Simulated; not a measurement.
Timings for C3H7NO: revPBE, r²SCAN and more

C3H7NO (SMILES C=NCOC) has 12 atoms, and is taken here as neutral and with spin multiplicity 1. A run at the r²SCAN-D4/def2-SVP level (105 basis functions) needed 0.70 s, on 4 threads of an AMD EPYC 7R43 (Zen 3).

Neighbour distances at the start: C–O 1.45 to 1.51 Å, C–N 1.25 to 1.44 Å, C–H 1.07 to 1.18 Å. Geometry optimisations, run with an electronic-structure code.

Method  Basis                     Energy (hartree)  Dipole (D)  Wall time  Hardware                                       Notes
revPBE  def2-SVP (105 functions)  −248.20038        1.34        28 s       2 threads, Arm Neoverse V2
PBE0    STO-3G (32 functions)     −245.01503        1.31        20 s       1 thread, Intel Xeon 6975P-C (Granite Rapids)  no search from other starts

No ratio is drawn from the two times, since the runs differ in hardware and settings.

Another geometry was used too. Neighbour distances: C–O 1.40 to 1.41 Å, C–N 1.25 to 1.42 Å, C–H 1.08 to 1.10 Å. Single point, computed with an electronic-structure code. Settings: def2-SVP (105 functions); no search from other starts. r²SCAN-D4 took 0.70 s on 4 threads of an AMD EPYC 7R43 (Zen 3). Result: energy −248.12612 hartree.

The r²SCAN-D4/def2-SVP run was launched with:
    dft run input.yaml --threads 4 --pin off --max-ram 8700MiB --events-out events.jsonl --progress --plain --runs-dir runs

Each time is the wall time of a single run on a shared host, where other jobs can slow it. The program was a development build of December 2026, and later builds may differ in speed. Unless noted, its times include a search for a lower state from other starts. Results belong to these settings; their convergence is not shown here.
